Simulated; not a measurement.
How long does CCSD(T) take for C2H4AlF?

C2H4AlF has 8 atoms, and is taken here as neutral and with spin multiplicity 1. A run at the CCSD(T)/def2-TZVPP level (191 basis functions) finished in 55 s, on 2 threads of an Arm Neoverse V1.

Neighbour distances include: Al–C 1.96 Å, C–F 1.36 Å, C–C 1.33 Å, Al–H 1.58 Å. Single points, computed with an electronic-structure code. Settings: def2-TZVPP (191 functions). Hardware for each run: 2 threads of an Arm Neoverse V1.

Method     Energy (hartree)  Correlation energy (hartree)  HOMO–LUMO gap (eV)  Wall time  Notes
PBE-D4     −420.58617        –                             –                   1.9 s
r²SCAN-D4  −420.80432        –                             –                   4.0 s
B3LYP-D4   −420.96149        –                             –                   2.9 s
PBE0-D4    −420.61568        –                             5.91                2.7 s
ωB97M-V    −420.84128        –                             –                   9.5 s
CCSD(T)    −420.16065        −0.70247                      –                   55 s       8 frozen orbitals

On like hardware and at like settings, r²SCAN-D4 took about 2.1 times as long as PBE-D4, ωB97M-V about 5.1 times and CCSD(T) about 30 times.

The CCSD(T) run was launched with:
    dft run in.yaml --threads 2 --pin off --events-out ev --progress --plain --max-ram 4352MiB

Each time is the wall time of a single run on a shared host, where other jobs can slow it. The program was a development build of December 2026, and later builds may differ in speed. Unless noted, its times include a search for a lower state from other starts. Results belong to these settings; their convergence is not shown here.
